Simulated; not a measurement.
Timings for CH5AlOS: LDA, CCSD(T) and more

CH5AlOS (SMILES C[S][AlH][OH]) has 9 atoms, and is taken here as neutral and with spin multiplicity 1. A run at the CCSD(T)/def2-TZVPP level (216 basis functions) finished in 99 s, on 2 threads of an Arm Neoverse V1.

Neighbour distances include: Al–S 2.17 Å, C–S 1.82 Å, Al–O 1.69 Å, Al–H 1.57 Å. Single points, run with an electronic-structure code. Each run used 2 threads of an Arm Neoverse V1.

Method     Basis                       Energy (hartree)  Correlation energy (hartree)  HOMO–LUMO gap (eV)  Dipole (D)  Wall time  Notes
LDA        def2-TZVPP (216 functions)  −753.76609        –                             4.60                –           2.4 s
revPBE-D4  def2-TZVPP (216 functions)  −756.97641        –                             4.77                –           3.4 s
B97M-V     def2-TZVPP (216 functions)  −756.94467        –                             5.22                –           15 s
r²SCAN-D4  def2-TZVPP (216 functions)  −757.00961        –                             5.30                0.99        8.5 s      also forces
BHLYP-D4   def2-TZVPP (216 functions)  −757.06982        –                             8.45                –           4.9 s
HSE06-D4   def2-TZVPP (216 functions)  −756.72394        –                             5.88                –           6.0 s
PBE0-D4    def2-TZVPP (216 functions)  −756.74374        –                             6.65                –           4.7 s
B2PLYP     def2-TZVPP (216 functions)  −756.79476        –                             –                   –           7.0 s      12 frozen orbitals
MP2        def2-QZVPP (404 functions)  −756.01067        −0.72738                      –                   –           31 s       12 frozen orbitals
RPA@PBE    def2-TZVPP (216 functions)  −756.32979        −1.11943                      –                   –           8.0 s      12 frozen orbitals
CCSD(T)    def2-TZVPP (216 functions)  −755.99928        −0.74021                      –                   –           99 s       12 frozen orbitals

On like hardware and at like settings, B2PLYP/def2-TZVPP took about 3.0 times as long as LDA/def2-TZVPP, RPA@PBE/def2-TZVPP about 3.4 times and CCSD(T)/def2-TZVPP about 42 times. No ratio to LDA/def2-TZVPP is drawn for r²SCAN-D4/def2-TZVPP or MP2/def2-QZVPP, since the runs differ in settings.

The CCSD(T)/def2-TZVPP run was launched with:
    dft run in.yaml --threads 2 --pin off --events-out ev --progress --plain --max-ram 4352MiB

Each time is the wall time of a single run on a shared host, where other jobs can slow it. The program was a development build of December 2026, and later builds may differ in speed. Unless noted, its times include a search for a lower state from other starts. Results belong to these settings; their convergence is not shown here.
